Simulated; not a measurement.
The cost of calculations on Si4Se4

Si4Se4 has 8 atoms, and is taken here as neutral and with spin multiplicity 3, which need not be its ground state. A run at the PBE0-D4/def2-TZVP level (340 basis functions) took 1.7 min, on 4 threads of an Arm Neoverse N1. Every run below took under five minutes.

Neighbour distances: Si–Se 2.27 to 2.67 Å, Si–Si 2.50 Å. Single points, computed with an electronic-structure code. Settings: def2-TZVP (340 functions); unrestricted; no search from other starts. Each one ran with 4 threads of an Arm Neoverse N1.

Method     Energy (hartree)  Wall time  Notes
PBE-D4     −10762.41474      36 s       started from an earlier run
r²SCAN-D4  −10764.24482      88 s       started from an earlier run
PBE0-D4    −10762.80033      1.7 min

No ratio to PBE-D4 is drawn for r²SCAN-D4 or PBE0-D4, because of different settings or a start from an earlier run.

The PBE0-D4 run was launched with:
    dft run in.yaml --threads 4 --pin off --events-out ev --progress --plain --max-ram 6963MiB

Times are wall-clock times, each measured once on a host shared with other jobs, which makes it rough. The program was a development build of December 2026, and later builds may differ in speed. Results belong to these settings; their convergence is not shown here.
